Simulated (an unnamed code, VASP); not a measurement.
# In31P32: PBEsol and HSE06

The system is a supercell of composition In31P32 with a charge of −3 per cell. A run at the HSE06 level (63 atoms, 1×1×1 k mesh) took 78 s in the unnamed code, on one NVIDIA H100 GPU and 2 threads of an AMD EPYC 7R13 (Zen 3).

Cell: 63 atoms, edges of 11.756 Å, angles of 90°, 25.79 Å³ per atom. Single point with forces, populations and analysis of states, run with the unnamed code. Settings: plane waves to 420 eV with PAW; a 1×1×1 k mesh; no spin polarisation. HSE06 took 78 s on one NVIDIA H100 GPU and 2 threads of an AMD EPYC 7R13 (Zen 3). Result: gap 1.32 eV, largest force 0.180 eV/Å.

The cell is the same as above. Single point with forces and stress, computed with VASP 6.6.1. Settings: plane waves to 400 eV with PAW (In_d, P); a 1×1×1 k mesh; no spin polarisation; PBEsol. Result: largest force 0.016 eV/Å.

The HSE06 run was launched with `dft run in.yaml --threads 2 --pin off --max-ram 19000MiB --runs-dir r --events-out ev --progress --plain --backend cuda --devices 0, --max-vram 18GiB`.

Each time is the wall time of a single run on a host shared with other jobs, which makes it rough. Other jobs may have used the GPU too. The times of the unnamed code are those of a development build of December 2026. Gaps lie between the cell's highest filled and lowest empty level on the k mesh. The results hold for the settings shown, and need not be converged.
